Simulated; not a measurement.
# C4H4BN3 at 2 levels of theory: results, times and hardware

C4H4BN3 (SMILES Bc1cn(C#N)cn1) has 12 atoms, and is taken here as neutral and with spin multiplicity 1. A run at the r²SCAN-D4/def2-SVP level (132 basis functions) took 3.0 s, on 2 threads of an Intel Xeon at 2.7 GHz.

Neighbour distances include: C–N 1.14 to 1.39 Å, C–C 1.38 Å, B–C 1.53 Å, C–H 1.07 Å. Single points, run with an electronic-structure code. Hardware for each run: 2 threads of an Intel Xeon at 2.7 GHz.

| Method | Basis | Energy (hartree) | HOMO–LUMO gap (eV) | Wall time | Notes |
| --- | --- | --- | --- | --- | --- |
| r²SCAN-D4 | def2-SVP (132 functions) | −343.41978 | 4.30 | 3.0 s | no search from other starts |
| HF | STO-3G (44 functions) | −337.47170 | – | 0.67 s |  |

No cost ratio is given, since the runs differ in settings.

The r²SCAN-D4/def2-SVP run was launched with `dft run input.yaml --threads 2 --pin off --max-ram 5220MiB --events-out events.jsonl --progress --plain --runs-dir runs`.

Each time is the wall time of a single run on a host shared with other jobs, which makes it rough. The times of the program are those of a development build of December 2026. Unless noted, its times include a search for a lower state from other starts. Results belong to these settings; their convergence is not shown here.
